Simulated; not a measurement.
# GeSiH2 at 2 levels of theory: results, times and hardware

GeSiH2 has 4 atoms, and is taken here as neutral and with spin multiplicity 1. A run at the r²SCAN-D4/def2-SVP level (60 basis functions) took 2.5 s, on 1 thread of an AMD EPYC (Zen 3). Every run below took under ten seconds.

Neighbour distances: Ge–Si 2.36 Å, Ge–H 1.69 Å. No bond of normal length joins GeSiH and H, which come within 1.95 Å. Single points, computed with an electronic-structure code. Hardware for each run: 1 thread of an AMD EPYC (Zen 3).
- r²SCAN-D4 (def2-SVP, 60 functions; no search from other starts): 2.5 s; energy −2367.20491 hartree
- HF (STO-3G, 29 functions): 0.52 s; energy −2338.32081 hartree

No cost ratio is given, since the runs differ in settings.

The r²SCAN-D4/def2-SVP run was launched with `dft run input.yaml --threads 1 --pin off --max-ram 2610MiB --events-out events.jsonl --progress --plain --runs-dir runs`.

Times are wall-clock times, each measured once on a host shared with other jobs, which makes it rough. The program was a development build of December 2026, and later builds may differ in speed. Unless noted, its times include a search for a lower state from other starts. The results hold for the settings shown, and need not be converged.
